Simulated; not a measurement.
# How long does HSE06 take for Ga32HO48?

The system is a supercell of composition Ga32HO48. A run at the HSE06 level (81 atoms, 1×1×1 k mesh) took 4.9 min, on 8 threads of an Intel Xeon Platinum 8259CL (Cascade Lake). Every run below took under ten minutes.

Cell: 81 atoms, edges of 10.798 Å, angles of 55.9°, 9.94 Å³ per atom. Single points with forces, computed with an electronic-structure code. Settings: spin-polarised; total moment held. Hardware for each run: 8 threads of an Intel Xeon Platinum 8259CL (Cascade Lake).

| Method | Basis | k mesh | Gap (eV) | Largest force (eV/Å) | Net moment (μB) | Wall time |
| --- | --- | --- | --- | --- | --- | --- |
| PBE | PAW (an earlier set), 420 eV | 1×1×1 shifted | 0.03 | 0.029 | 1.00 | 30 s |
| r²SCAN | PAW (an earlier set), 500 eV | 1×1×1 | 0.06 | 0.396 | 1.00 | 35 s |
| HSE06 | PAW (an earlier set), 420 eV | 1×1×1 | 0.31 | 0.548 | 1.00 | 4.9 min |

No ratio to PBE is drawn for r²SCAN or HSE06, since the runs differ in settings. At one k point in this cell, the results of HSE06 may be off.

The HSE06 run was launched with `dft run input.yaml --threads 8 --pin off --max-ram 19783MiB --backend cpu --events-out ev --progress --plain --runs-dir out`.

Times are wall-clock times, each measured once on a shared host, where other jobs can slow it. The times of the program are those of a development build of December 2026. With spin, its times can include a search for a lower state. Gaps lie between the cell's highest filled and lowest empty level on the k mesh. The 1×1×1 mesh is coarse, and a denser one would cost more. Results belong to these settings; their convergence is not shown here.
